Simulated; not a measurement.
# What LDA and CCSD(T) cost for C3H9Cl2GaSi

C3H9Cl2GaSi (SMILES C[Si](C)(C)[Ga]([Cl])[Cl]) has 16 atoms, and is taken here as neutral and with spin multiplicity 1. A run at the CCSD(T)/def2-TZVPP level (393 basis functions) needed 25 s, on one NVIDIA H100 GPU and 2 threads of an AMD EPYC 7R13 (Zen 3).

Neighbour distances: Ga–Cl 2.16 Å, Ga–Si 2.41 Å, Si–C 1.87 Å, C–H 1.09 Å. Single points, computed with an electronic-structure code. Hardware for each run: one NVIDIA H100 GPU and 2 threads of an AMD EPYC 7R13 (Zen 3).

| Method | Basis | Energy (hartree) | Correlation energy (hartree) | HOMO–LUMO gap (eV) | Dipole (D) | Wall time | Notes |
| --- | --- | --- | --- | --- | --- | --- | --- |
| LDA | def2-TZVPP (393 functions) | −3246.42879 | – | 4.03 | – | 3.6 s |  |
| revPBE-D4 | def2-TZVPP (393 functions) | −3254.36714 | – | 4.23 | – | 3.1 s |  |
| B97M-V | def2-TZVPP (393 functions) | −3254.06338 | – | 4.51 | – | 4.9 s |  |
| r²SCAN-D4 | def2-TZVPP (393 functions) | −3254.57213 | – | 4.56 | 4.56 | 3.1 s | also forces |
| BHLYP-D4 | def2-TZVPP (393 functions) | −3254.65698 | – | 7.78 | – | 3.6 s |  |
| HSE06-D4 | def2-TZVPP (393 functions) | −3253.89577 | – | 5.24 | – | 4.2 s |  |
| PBE0-D4 | def2-TZVPP (393 functions) | −3253.92671 | – | 6.00 | – | 3.5 s |  |
| PBE-QIDH | def2-TZVPP (393 functions) | −3253.31033 | – | – | – | 4.3 s | 27 frozen orbitals |
| MP2 | def2-QZVPP (740 functions) | −3251.93839 | −1.57992 | – | – | 9.0 s | 27 frozen orbitals |
| RPA@PBE | def2-TZVPP (393 functions) | −3252.26063 | −2.07767 | – | – | 3.6 s | 27 frozen orbitals |
| CCSD(T) | def2-TZVPP (393 functions) | −3251.66016 | −1.38103 | – | – | 25 s | 27 frozen orbitals |

No ratio to LDA/def2-TZVPP is drawn for the higher levels, because of different settings or a GPU on a shared host.

The CCSD(T)/def2-TZVPP run was launched with `dft run in.yaml --threads 2 --pin off --events-out ev --progress --plain --max-ram 22528MiB --backend cuda --devices 0, --max-vram 18GiB`.

Each time is the wall time of a single run on a shared host, where other jobs can slow it. Other jobs may have used the GPU too. The program was a development build of December 2026, and later builds may differ in speed. Unless noted, its times include a search for a lower state from other starts. Results belong to these settings; their convergence is not shown here.
